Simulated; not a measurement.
# How long does RPA@PBE take for Ti2O2?

Ti2O2 has 4 atoms, and is taken here as neutral and with spin multiplicity 3, which need not be its ground state. A run at the RPA@PBE/def2-TZVP level (152 basis functions) needed 7.0 s, on 4 threads of an Arm Neoverse V1, building on an earlier run. Every run below took under a minute.

Neighbour distances: Ti–Ti 2.33 Å, Ti–O 1.83 Å. Single points, computed with an electronic-structure code. Settings: unrestricted; no search from other starts. Hardware for each run: 4 threads of an Arm Neoverse V1.

| Method | Basis | Energy (hartree) | Correlation energy (hartree) | Wall time | Notes |
| --- | --- | --- | --- | --- | --- |
| PBE-D4 | def2-TZVP (152 functions) | −1848.95208 | – | 4.7 s | started from an earlier run |
| r²SCAN-D4 | def2-TZVP (152 functions) | −1849.39604 | – | 11 s | started from an earlier run |
| HF | 6-31G (72 functions) | −1846.42491 | – | 1.7 s |  |
| B3LYP-D4 | def2-TZVP (152 functions) | −1849.54157 | – | 9.0 s | started from an earlier run |
| BHLYP-D4 | def2-TZVP (152 functions) | −1849.34805 | – | 18 s | started from an earlier run |
| PBE0-D4 | def2-TZVP (152 functions) | −1848.94094 | – | 14 s | started from an earlier run |
| B2PLYP | def2-TZVP (152 functions) | −1849.04789 | – | 13 s | 12 frozen orbitals; started from an earlier run |
| RPA@PBE | def2-TZVP (152 functions) | −1848.31283 | −1.86156 | 7.0 s | 12 frozen orbitals; started from an earlier run |

No ratio to PBE-D4/def2-TZVP is drawn for the higher levels, because of a start from an earlier run. ⟨S²⟩ of the unrestricted determinant reaches 2.93, against 2.00 for a pure spin state.

The RPA@PBE/def2-TZVP run was launched with `dft run in.yaml --threads 4 --pin off --events-out ev --progress --plain --max-ram 3916MiB`.

Each time is the wall time of a single run on a shared host, where other jobs can slow it. The times of the program are those of a development build of December 2026. The results hold for the settings shown, and need not be converged.
